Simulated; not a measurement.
# The cost of calculations on Zn16NO14

The system is a supercell of composition Zn16NO14. A run at the HSE06 level (31 atoms, 1×1×1 shifted k mesh) took 2.1 min, on 8 threads of an Arm Neoverse V1, building on an earlier run. Every run below took under five minutes.

Cell: 31 atoms, edges of 6.560, 6.560 and 10.588 Å, angles of 90°, 90° and 120°, 12.73 Å³ per atom. Single points with forces, computed with an electronic-structure code. Settings: a 1×1×1 shifted k mesh; spin-polarised; total moment held. Each one ran with 8 threads of an Arm Neoverse V1.

| Method | Basis | Gap (eV) | Largest force (eV/Å) | Net moment (μB) | Wall time | Notes |
| --- | --- | --- | --- | --- | --- | --- |
| PBE | PAW (an earlier set), 550 eV | 0.56 | 0.010 | 1.00 | 11 s |  |
| r²SCAN | PAW (an earlier set), 500 eV | 0.90 | 0.227 | 1.00 | 16 s |  |
| HSE06 | PAW (an earlier set), 420 eV | 1.51 | 0.347 | 1.00 | 2.1 min | started from an earlier run; also populations, field gradients and analysis of states |

No ratio to PBE is drawn for r²SCAN or HSE06, since the runs differ in settings. At one k point in this cell, the results of HSE06 may be off.

The HSE06 run was launched with `dft run input.yaml --threads 8 --pin off --max-ram 19783MiB --backend cpu --events-out ev --progress --plain --runs-dir out`.

Each time is the wall time of a single run on a host shared with other jobs, which makes it rough. The program was a development build of December 2026, and later builds may differ in speed. With spin, its times can include a search for a lower state. Gaps lie between the cell's highest filled and lowest empty level on the k mesh. The 1×1×1 mesh is coarse, and a denser one would cost more. Results belong to these settings; their convergence is not shown here.
